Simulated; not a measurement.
# Timings for KCaBr3: PBE and r²SCAN

The system is a crystal of composition KCaBr3. A run at the r²SCAN level (20 atoms, 4×3×4 k mesh) finished in 4.8 min, on 1 thread of an Arm Neoverse V1.

Cell: 20 atoms, space group Pnma, edges of 8.059, 10.975 and 7.590 Å, angles of 90°, 33.57 Å³ per atom. Single points with forces, stress, populations and field gradients, computed with an electronic-structure code. Settings: a 4×3×4 k mesh; no spin polarisation. Each run used 1 thread of an Arm Neoverse V1.

| Method | Basis | Gap (eV) | Pressure (GPa) | Largest force (eV/Å) | Wall time | Notes |
| --- | --- | --- | --- | --- | --- | --- |
| PBE | PAW, 420 eV | 4.69 | 0.6 | 0.015 | 2.5 min |  |
| r²SCAN | PAW, 500 eV | 5.41 | −0.1 | 0.011 | 4.8 min | also fields on a grid |

No ratio is drawn from the two times, since the runs differ in settings.

The r²SCAN run was launched with `dft run input.yaml --threads 1 --pin off --max-ram 2560MiB --backend cpu --events-out ev --progress --plain --runs-dir out`.

Times are wall-clock times, each measured once on a host shared with other jobs, which makes it rough. The program was a development build of December 2026, and later builds may differ in speed. Gaps are read on the k mesh, which can miss the band edges. The results hold for the settings shown, and need not be converged.
